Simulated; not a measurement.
# What PBE and CCSD(T) cost for MgSiH

MgSiH has 3 atoms, and is taken here as neutral and with spin multiplicity 2. A run at the CCSD(T)/def2-QZVPP level (163 basis functions) needed 73 s, on 4 threads of an Arm Neoverse V1. Every run below took under five minutes.

Neighbour distances: Mg–Si 2.61 Å, Mg–H 1.71 Å. The geometry need not be a minimum. Single points, run with an electronic-structure code.

| Method | Basis | Energy (hartree) | Correlation energy (hartree) | Wall time | Hardware | Notes |
| --- | --- | --- | --- | --- | --- | --- |
| BLYP | def2-QZVPP (163 functions) | −490.08990 | – | 29 s | 1 thread, Arm Neoverse V1 | unrestricted |
| PBE | def2-QZVPP (163 functions) | −489.80560 | – | 26 s | 1 thread, Arm Neoverse V1 | unrestricted |
| B97M-V | def2-QZVPP (163 functions) | −489.96148 | – | 78 s | 1 thread, Arm Neoverse V1 | unrestricted |
| r²SCAN | def2-QZVPP (163 functions) | −490.02420 | – | 53 s | 1 thread, Arm Neoverse V1 | unrestricted |
| HF | def2-QZVPP (163 functions) | −489.06164 | – | 19 s | 1 thread, Arm Neoverse V1 | unrestricted |
| B3LYP | def2-QZVPP (163 functions) | −490.12295 | – | 18 s | 1 thread, Arm Neoverse V1 | unrestricted |
| PBE0 | def2-QZVPP (163 functions) | −489.84955 | – | 16 s | 1 thread, Arm Neoverse V1 | unrestricted |
| ωB97M-V | def2-QZVPP (163 functions) | −490.03816 | – | 41 s | 1 thread, Arm Neoverse V1 | unrestricted |
| B2PLYP | def2-QZVPP (163 functions) | −489.84103 | – | 21 s | 1 thread, Arm Neoverse V1 | 10 frozen orbitals; unrestricted |
| RPA@PBE | 6-31G (28 functions) | −489.09270 | −0.11858 | 8.5 s | 1 thread, Arm Neoverse V1 | 10 frozen orbitals; unrestricted |
| SC-NEVPT2(3,8) | 6-31G (28 functions) | −489.03124 | – | 4.6 s | 1 thread, Arm Neoverse V1 | frozen core; restricted open-shell |
| CCSD(T) | def2-QZVPP (163 functions) | −489.20333 | −0.14167 | 73 s | 4 threads, Arm Neoverse V1 | 10 frozen orbitals; unrestricted |
| CCSDT(Q) | 6-31G (28 functions) | −489.04773 | −0.06660 | 3.4 s | 1 thread, Arm Neoverse V1 | 10 frozen orbitals; restricted open-shell |
| CCSDTQ | 6-31G (28 functions) | −489.04777 | −0.06663 | 18 s | 1 thread, Arm Neoverse V1 | 10 frozen orbitals; restricted open-shell |
| full CI | 6-31G (28 functions) | −489.04777 | – | 10 s | 1 thread, Arm Neoverse V1 | 10 frozen orbitals; restricted open-shell |

No ratio to PBE/def2-QZVPP is drawn for the higher levels, because of different hardware or settings or searches for a lower state. ⟨S²⟩ of the unrestricted determinant reaches 1.58, against 0.75 for a pure spin state. The T1 diagnostic reaches 0.077, so coupled cluster is less dependable here than usual.

Another geometry was used too. Neighbour distances: Mg–H 1.71 Å. No bond of normal length joins Si and MgH, which come within 3.22 Å. The geometry need not be a minimum. Single points, run with an electronic-structure code. Settings: 6-31G (28 functions); unrestricted. Each one ran with 1 thread of an Intel Xeon Platinum 8581C (Emerald Rapids).

| Method | Energy (hartree) | Correlation energy (hartree) | Wall time | Notes |
| --- | --- | --- | --- | --- |
| PBE | −489.72479 | – | 3.0 s |  |
| MP2 | −489.01612 | −0.04333 | 0.15 s | 6 frozen orbitals; no search from other starts |

No ratio is drawn from the two times, since the runs differ in settings. ⟨S²⟩ of the unrestricted determinant reaches 1.00, against 0.75 for a pure spin state.

The CCSD(T)/def2-QZVPP run was launched with `dft run in.yaml --threads 4 --pin off --events-out ev --progress --plain --max-ram 9574MiB`.

Each time is the wall time of a single run on a host shared with other jobs, which makes it rough. The times of the program are those of a development build of December 2026. Unless noted, its times include a search for a lower state from other starts. Results belong to these settings; their convergence is not shown here.
